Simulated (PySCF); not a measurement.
# C5H3F2O2S: results and run times by method

C5H3F2O2S (SMILES [O-]c1ccc(OC(F)F)s1) has 13 atoms, and is taken here with a charge of −1 and with spin multiplicity 1. An NMR calculation at the PBE0/pcSseg-1 level (192 basis functions) finished in 36 s in PySCF, on 1 thread of an Arm Neoverse V1. Every run below took under five minutes.

Neighbour distances include: C–S 1.75 to 1.90 Å, C–F 1.36 to 1.38 Å, C–O 1.22 to 1.41 Å, C–C 1.35 to 1.41 Å. NMR calculations, run with PySCF 2.14.0 (with in-house routines). Settings: density fitting. Hardware for each run: 1 thread of an Arm Neoverse V1.
- OPBE (ANO-RCC-VDZP, 159 functions): 2.2 min; mean C shielding 71.4 ppm, mean H shielding 26.21 ppm, HOMO–LUMO gap 3.11 eV
- PBE0 (pcSseg-1, 192 functions; also field gradients and fields on a grid): 36 s; mean C shielding 61.0 ppm, mean H shielding 26.36 ppm, HOMO–LUMO gap 5.28 eV

No ratio is drawn from the two times, since the runs differ in settings.

Each time is the wall time of a single run on a host shared with other jobs, which makes it rough. The results hold for the settings shown, and need not be converged.
